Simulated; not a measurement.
How long does HSE06 take for YAgSe2?

The system is a crystal of composition YAgSe2. A run at the HSE06 level (4 atoms, 4×4×4 k mesh) took 67 s, on 4 threads of an Arm Neoverse V2. Every run below took under five minutes.

Cell: 4 atoms, space group R-3m, edges of 6.902 Å, angles of 35°, 24.15 Å³ per atom. Single points with forces and stress, run with an electronic-structure code. Settings: no spin polarisation.

Method  Basis        k mesh  Gap (eV)  Pressure (GPa)  Largest force (eV/Å)  Wall time  Hardware                    Notes
PBE     PAW, 420 eV  8×8×8   1.60      0.7             0.047                 7.6 s      2 threads, Arm Neoverse V1  also bands on a path
r²SCAN  PAW, 500 eV  6×6×6   1.97      0.0             0.001                 9.3 s      2 threads, Arm Neoverse V1
HSE06   PAW, 420 eV  4×4×4   2.49      0.1             0.082                 67 s       4 threads, Arm Neoverse V2  also bands on a path and fields on a grid

No ratio to PBE is drawn for r²SCAN or HSE06, since the runs differ in hardware or settings.

Starting cell: 8 atoms, space group R-3m, edges of 13.765 Å, angles of 17.4°, 25.43 Å³ per atom. Relaxation of cell and atoms, run with an electronic-structure code. Settings: plane waves to 500 eV with PAW; a 6×6×6 k mesh; no spin polarisation. r²SCAN took 2.5 min on 2 threads of an AMD EPYC 7R13 (Zen 3). Result: relaxed volume 25.13 Å³/atom, no gap.

The HSE06 run was launched with:
    dft run input.yaml --threads 4 --pin off --max-ram 5529MiB --backend cpu --events-out ev --progress --plain --runs-dir out

Times are wall-clock times, each measured once on a shared host, where other jobs can slow it. The times of the program are those of a development build of December 2026. Gaps are read on the k mesh, which can miss the band edges. The results hold for the settings shown, and need not be converged.
